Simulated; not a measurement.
# What revPBE and r²SCAN0 cost for CH7AlN2

CH7AlN2 has 11 atoms, and is taken here with a charge of +1 and with spin multiplicity 2. A run at the r²SCAN0/aug-cc-pVDZ level (159 basis functions) needed 17 s, on 2 threads of an Arm Neoverse V1. Every run below took under a minute.

Neighbour distances include: Al–N 1.78 to 2.02 Å, Al–C 1.95 Å, C–N 1.53 Å, Al–H 1.59 Å. Single point, computed with an electronic-structure code. Settings: aug-cc-pVDZ (159 functions); unrestricted. r²SCAN0 took 17 s on 2 threads of an Arm Neoverse V1. Result: energy −393.84713 hartree.

Another geometry was used too. Neighbour distances include: Al–N 1.64 to 1.86 Å, Al–C 1.79 Å, C–N 1.41 Å, Al–H 1.46 Å. The geometry need not be a minimum. Single point with forces, computed with an electronic-structure code. Settings: aug-cc-pVDZ (159 functions); unrestricted. revPBE took 34 s on 2 threads of an Arm Neoverse V1. Result: energy −393.79056 hartree.

The r²SCAN0 run was launched with `dft run in.yaml --threads 2 --pin off --events-out ev --progress --plain --max-ram 4352MiB`.

Each time is the wall time of a single run on a shared host, where other jobs can slow it. The program was a development build of December 2026, and later builds may differ in speed. Unless noted, its times include a search for a lower state from other starts. Results belong to these settings; their convergence is not shown here.
